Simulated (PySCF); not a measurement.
# The cost of calculations on C2H6BiO2

C2H6BiO2 has 11 atoms, and is taken here with a charge of +1 and with spin multiplicity 1. A run at the M06-L level (112 basis functions) took 13 s in PySCF, on 2 threads of an Arm Neoverse V2, building on an earlier run. Every run below took under a minute.

Neighbour distances: Bi–O 2.01 Å, C–O 1.42 Å, C–H 1.10 Å. Single points with forces, computed with PySCF 2.14.0. Settings: Bi def2-SVP with ECP60, O def2-SVP, C def2-SVP, H def2-SVP (112 functions); density fitting; started from an earlier run. Each one ran with 2 threads of an Arm Neoverse V2.
- M06-L: 13 s; energy −444.55083 hartree, HOMO–LUMO gap 2.68 eV
- TPSS: 13 s; energy −444.42893 hartree, HOMO–LUMO gap 2.52 eV

No ratio is drawn from the two times, because of a start from an earlier run.

The M06-L run was launched with `OMP_NUM_THREADS=2 python run.py`.

Each time is the wall time of a single run on a host shared with other jobs, which makes it rough. The results hold for the settings shown, and need not be converged.
